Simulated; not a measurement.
# Timings for Si16O31: PBE and r²SCAN

The system is a supercell of composition Si16O31 with a charge of +1 per cell. A run at the r²SCAN level (47 atoms, 2×2×2 k mesh) finished in 2.6 min, on 4 threads of an Arm Neoverse V2.

Starting cell: 47 atoms, edges of 9.862, 8.180 and 10.010 Å, angles of 90°, 118.4° and 90°, 15.12 Å³ per atom. Relaxation of the atoms, run with an electronic-structure code. Settings: plane waves to 420 eV with PAW (an earlier set); a 1×2×1 k mesh; spin-polarised. PBE took 4.2 min on 4 threads of an Arm Neoverse V1. Result: gap 1.13 eV, net moment 1.00 μB.

Another structure of this composition: 47 atoms, edges of 10.267, 10.176 and 10.119 Å, angles of 60.8°, 59.9° and 59.3°, 15.90 Å³ per atom. Single point with forces, stress, populations, fields on a grid and field gradients, run with an electronic-structure code. Settings: plane waves to 500 eV with PAW; a 2×2×2 k mesh; spin-polarised. r²SCAN took 2.6 min on 4 threads of an Arm Neoverse V2. Result: gap 1.96 eV, largest force 0.414 eV/Å, net moment 1.00 μB.

The r²SCAN run was launched with `dft run input.yaml --threads 4 --pin off --max-ram 8192MiB --backend cpu --events-out ev --progress --plain --runs-dir out`.

Times are wall-clock times, each measured once on a host shared with other jobs, which makes it rough. The times of the program are those of a development build of December 2026. With spin, its times can include a search for a lower state. Gaps lie between the cell's highest filled and lowest empty level on the k mesh. The 1×2×1 mesh is coarse, and a denser one would cost more. The results hold for the settings shown, and need not be converged.
